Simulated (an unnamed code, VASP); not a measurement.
# The cost of calculations on KB3H8

The system is a periodic cell of composition KB3H8. A run at the HSE06 level (24 atoms, 4×2×2 k mesh) took 26 min in VASP, with 1 MPI rank on an Intel Xeon Platinum 8488C (Sapphire Rapids).

Starting cell: 24 atoms, space group P2_1/m, edges of 5.323, 8.128 and 5.573 Å, angles of 90°, 94.6° and 90°, 10.01 Å³ per atom. Relaxations of cell and atoms, run with the unnamed code. Settings: a 2×2×2 k mesh; no spin polarisation. Each run used 6 threads of an AMD EPYC 9R45 (Zen 5).

| Method | Basis | Relaxed volume (Å³/atom) | Gap (eV) |
| --- | --- | --- | --- |
| LDA | PAW (an earlier set), 420 eV | 8.68 | 5.45 |
| PBE | PAW (an earlier set), 420 eV | 10.81 | 6.28 |
| r²SCAN | PAW (an earlier set), 500 eV | 9.90 | 6.67 |

No ratio to PBE is drawn for r²SCAN, since the runs differ in settings.

Another cell: 24 atoms, space group P2_1/m, edges of 5.114, 8.027 and 5.790 Å, angles of 90°, 92.2° and 90°, 9.90 Å³ per atom. Single points with forces and stress, run with VASP 6.6.1. Settings: plane waves to 420 eV with PAW (B, H, K_sv); a 4×2×2 k mesh; no spin polarisation.

| Method | Gap (eV) | Pressure (GPa) | Largest force (eV/Å) | Wall time | Hardware | Notes |
| --- | --- | --- | --- | --- | --- | --- |
| HSE06 | 7.54 | 0.0 | 0.137 | 26 min | 1 MPI rank, Intel Xeon Platinum 8488C (Sapphire Rapids) | PRECFOCK = Fast |
| PBE0 | 8.31 | 0.0 | 0.140 | 12 min | 1 × NVIDIA H100 + 1 MPI rank, AMD EPYC 7R13 (Zen 3) | PRECFOCK = Fast |

No cost ratio is given, since the runs differ in hardware. The times of HSE06 and PBE0 include a first step with PBE, which took 70 s and 60 s. A busy host probably lengthened the run of PBE0.

Each step of the HSE06 run was launched with `mpirun -np 1 vasp_std > vasp.out`.

Each time is the wall time of a single run on a shared host, where other jobs can slow it. Other jobs may have used the GPU too. The unnamed code was a development build of December 2026. Gaps are read on the k mesh, which can miss the band edges. The results hold for the settings shown, and need not be converged.
